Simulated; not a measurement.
# The cost of calculations on PdCu12

PdCu12 has 13 atoms, and is taken here with a charge of +1 and with spin multiplicity 2. A run at the RPA@PBE/def2-SVP level (403 basis functions) needed 20 s, on one NVIDIA H100 GPU and 2 threads of an AMD EPYC 7R13 (Zen 3), building on an earlier run. Every run below took under a minute.

Neighbour distances: Pd–Cu 2.45 to 2.57 Å, Cu–Cu 2.37 to 3.14 Å. Single points, run with an electronic-structure code. Settings: unrestricted; no search from other starts; core potential; started from an earlier run. Each run used one NVIDIA H100 GPU and 2 threads of an AMD EPYC 7R13 (Zen 3).
- PBE-D4 (def2-SVP, 403 functions; density fitting): 13 s; energy −19808.78175 hartree
- r²SCAN-D4 (def2-TZVP, 580 functions; density fitting): 16 s; energy −19814.46201 hartree
- B3LYP-D4 (def2-TZVP, 580 functions; density fitting): 21 s; energy −19815.13163 hartree
- PBE0-D4 (def2-SVP, 403 functions; density fitting): 12 s; energy −19808.67661 hartree
- MP2 (def2-SVP, 403 functions; 108 frozen orbitals): 19 s; energy −19795.87145 hartree, correlation energy −4.48953 hartree
- RPA@PBE (def2-SVP, 403 functions; 108 frozen orbitals): 20 s; energy −19796.52075 hartree, correlation energy −5.69474 hartree

No ratio to PBE-D4/def2-SVP is drawn for the higher levels, because of different settings or a start from an earlier run. ⟨S²⟩ of the unrestricted determinant reaches 0.93, against 0.75 for a pure spin state.

The RPA@PBE/def2-SVP run was launched with `dft run in.yaml --threads 2 --pin off --events-out ev --progress --plain --max-ram 32768MiB --backend cuda --devices 0, --max-vram 18GiB`.

Times are wall-clock times, each measured once on a host shared with other jobs, which makes it rough. Other jobs may have used the GPU too. The program was a development build of December 2026, and later builds may differ in speed. Results belong to these settings; their convergence is not shown here.
